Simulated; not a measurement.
# How long does HSE06 take for Ti7SiO15?

The system is a supercell of composition Ti7SiO15 with a charge of +2 per cell. A run at the HSE06 level (23 atoms, 1×1×1 shifted k mesh) needed 14 s, on 8 threads of an Intel Xeon Platinum 8488C (Sapphire Rapids). Every run below took under a minute.

Cell: 23 atoms, edges of 6.567, 6.567 and 5.927 Å, angles of 90°, 11.11 Å³ per atom. Single points with forces, run with an electronic-structure code. Settings: no spin polarisation. Hardware for each run: 8 threads of an Intel Xeon Platinum 8488C (Sapphire Rapids).

| Method | Basis | k mesh | Gap (eV) | Largest force (eV/Å) | Wall time |
| --- | --- | --- | --- | --- | --- |
| PBE | PAW (an earlier set), 420 eV | 2×2×2 shifted | 2.20 | 0.162 | 3.4 s |
| r²SCAN | PAW (an earlier set), 500 eV | 1×1×1 shifted | 2.63 | 0.299 | 3.8 s |
| HSE06 | PAW (an earlier set), 420 eV | 1×1×1 shifted | 3.89 | 0.616 | 14 s |

No ratio to PBE is drawn for r²SCAN or HSE06, since the runs differ in settings.

The HSE06 run was launched with `dft run input.yaml --threads 8 --pin off --max-ram 19783MiB --backend cpu --events-out ev --progress --plain --runs-dir out`.

Each time is the wall time of a single run on a host shared with other jobs, which makes it rough. The program was a development build of December 2026, and later builds may differ in speed. Gaps lie between the cell's highest filled and lowest empty level on the k mesh. The 1×1×1 mesh is coarse, and a denser one would cost more. Results belong to these settings; their convergence is not shown here.
